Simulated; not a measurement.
# N2H4O at 2 levels of theory: results, times and hardware

N2H4O (SMILES [NH3+][N-]O) has 7 atoms, and is taken here as neutral and with spin multiplicity 1. A run at the r²SCAN-D4/def2-SVP level (62 basis functions) took 1.1 s, on 1 thread of an Arm Neoverse V2. Every run below took under ten seconds.

Neighbour distances: N–O 1.48 Å, N–N 1.40 Å, O–H 0.96 Å, N–H 1.02 to 1.06 Å. Single points, computed with an electronic-structure code. Each one ran with 1 thread of an Arm Neoverse V2.
- r²SCAN-D4 (def2-SVP, 62 functions; no search from other starts): 1.1 s; energy −186.72068 hartree
- HF (STO-3G, 19 functions): 0.08 s; energy −183.45442 hartree

No cost ratio is given, since the runs differ in settings.

The r²SCAN-D4/def2-SVP run was launched with `dft run input.yaml --threads 1 --pin off --max-ram 2610MiB --events-out events.jsonl --progress --plain --runs-dir runs`.

Times are wall-clock times, each measured once on a shared host, where other jobs can slow it. The times of the program are those of a development build of December 2026. Unless noted, its times include a search for a lower state from other starts. Results belong to these settings; their convergence is not shown here.
